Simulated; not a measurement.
# What PBE and CCSD(T) cost for Rb3H4

Rb3H4 has 7 atoms, and is taken here with a charge of −1 and with spin multiplicity 1. A run at the CCSD(T)/def2-TZVPPD level (188 basis functions) took 18 s, on 4 threads of an AMD EPYC 9R45 (Zen 5), building on an earlier run. Every run below took under a minute.

Neighbour distances: Rb–Rb 3.48 to 4.25 Å, Rb–H 2.67 to 2.92 Å. Single points, computed with an electronic-structure code. Settings: no search from other starts; core potential; started from an earlier run. Each run used 4 threads of an AMD EPYC 9R45 (Zen 5).

| Method | Basis | Energy (hartree) | Correlation energy (hartree) | HOMO–LUMO gap (eV) | Wall time | Notes |
| --- | --- | --- | --- | --- | --- | --- |
| LDA | def2-TZVPD (135 functions) | −74.27379 | – | 1.07 | 0.45 s |  |
| PBE-D4 | def2-TZVPD (135 functions) | −74.60722 | – | 0.97 | 0.75 s | also forces |
| r²SCAN-D4 | def2-TZVPD (135 functions) | −74.65202 | – | 1.48 | 1.2 s |  |
| PBE0-D4 | def2-TZVPD (135 functions) | −74.60733 | – | 2.18 | 0.70 s |  |
| ωB97X-V | def2-TZVPD (135 functions) | −74.59753 | – | 4.88 | 3.0 s |  |
| CCSD(T) | def2-TZVPPD (188 functions) | −74.09092 | −0.46815 | – | 18 s | no frozen orbitals |

No ratio to PBE-D4/def2-TZVPD is drawn for the higher levels, since the runs differ in settings. The highest filled level lies above zero in at least one run, where the extra charge is then held only by the finite basis.

The CCSD(T)/def2-TZVPPD run was launched with `dft run in.yaml --threads 4 --pin off --events-out ev --progress --plain --max-ram 3916MiB`.

Times are wall-clock times, each measured once on a shared host, where other jobs can slow it. The program was a development build of December 2026, and later builds may differ in speed. The results hold for the settings shown, and need not be converged.
